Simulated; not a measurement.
What PBE and PBE0 cost for C9H13BFO4

C9H13BFO4 (SMILES CO[B-](OC)(OC)Oc1ccc(F)cc1) has 28 atoms, and is taken here with a charge of −1 and with spin multiplicity 3, which need not be its ground state. A run at the PBE0-D4/def2-SVP level (275 basis functions) finished in 52 s, on 4 threads of an Arm Neoverse V1. Every run below took under a minute.

Neighbour distances include: C–F 1.37 Å, C–O 1.33 to 1.39 Å, B–O 1.46 to 1.52 Å, C–C 1.40 to 1.43 Å. Single points, run with an electronic-structure code. Settings: def2-SVP (275 functions); unrestricted; no search from other starts. Each run used 4 threads of an Arm Neoverse V1.

Method   Energy (hartree)  Wall time  Notes
PBE-D4   −774.98474        36 s       started from an earlier run
PBE0-D4  −775.02138        52 s

No ratio is drawn from the two times, since the runs differ in settings. The highest filled level lies above zero in at least one run, where the extra charge is then held only by the finite basis.

The PBE0-D4 run was launched with:
    dft run in.yaml --threads 4 --pin off --events-out ev --progress --plain --max-ram 6963MiB

Each time is the wall time of a single run on a shared host, where other jobs can slow it. The times of the program are those of a development build of December 2026. Results belong to these settings; their convergence is not shown here.
